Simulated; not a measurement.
# How long does B2PLYP take for CBClFN?

CBClFN has 5 atoms, and is taken here with a charge of +1 and with spin multiplicity 2. A run at the B2PLYP/def2-TZVPP level (166 basis functions) took 18 s, on 2 threads of an AMD EPYC 7R13 (Zen 3).

Neighbour distances: B–Cl 1.73 Å, B–F 1.31 Å, C–N 1.15 Å, B–C 1.54 Å. Single points, run with an electronic-structure code. Settings: def2-TZVPP (166 functions); unrestricted. Each one ran with 2 threads of an AMD EPYC 7R13 (Zen 3).

| Method | Energy (hartree) | Wall time | Notes |
| --- | --- | --- | --- |
| PBE-D4 | −677.07107 | 8.5 s |  |
| r²SCAN-D4 | −677.35186 | 15 s |  |
| B3LYP-D4 | −677.50834 | 9.0 s |  |
| PBE0-D4 | −677.09199 | 13 s |  |
| ωB97M-V | −677.39739 | 29 s |  |
| B2PLYP | −677.20622 | 18 s | 9 frozen orbitals |

No ratio to PBE-D4 is drawn for the higher levels, because of searches for a lower state.

The B2PLYP run was launched with `dft run in.yaml --threads 2 --pin off --events-out ev --progress --plain --max-ram 32768MiB --backend cpu`.

Times are wall-clock times, each measured once on a shared host, where other jobs can slow it. The times of the program are those of a development build of December 2026. Unless noted, its times include a search for a lower state from other starts. The results hold for the settings shown, and need not be converged.
